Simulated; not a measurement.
# How long does PBE0 take for C39H19F3OS8?

C39H19F3OS8 has 70 atoms, and is taken here with a charge of −1 and with spin multiplicity 2. A run at the PBE0-D4/def2-SVP level (841 basis functions) needed 28 s, on one NVIDIA H100 GPU and 5 threads of an AMD EPYC 7R13 (Zen 3).

Neighbour distances include: C–S 1.74 to 1.77 Å, C–F 1.32 to 1.35 Å, C–O 1.36 to 1.42 Å, C–C 1.36 to 1.46 Å. Single points, computed with an electronic-structure code. Settings: def2-SVP (841 functions); unrestricted; no search from other starts; density fitting. Each run used one NVIDIA H100 GPU and 5 threads of an AMD EPYC 7R13 (Zen 3).
- PBE-D4 (started from an earlier run): 12 s; energy −5052.17061 hartree
- PBE0-D4: 28 s; energy −5052.48096 hartree

No cost ratio is given, since the runs differ in settings.

The PBE0-D4 run was launched with `dft run in.yaml --threads 5 --pin off --events-out ev --progress --plain --max-ram 66560MiB --backend cuda --devices 0, --max-vram 37GiB`.

Each time is the wall time of a single run on a shared host, where other jobs can slow it. Other jobs may have used the GPU too. The program was a development build of December 2026, and later builds may differ in speed. The results hold for the settings shown, and need not be converged.
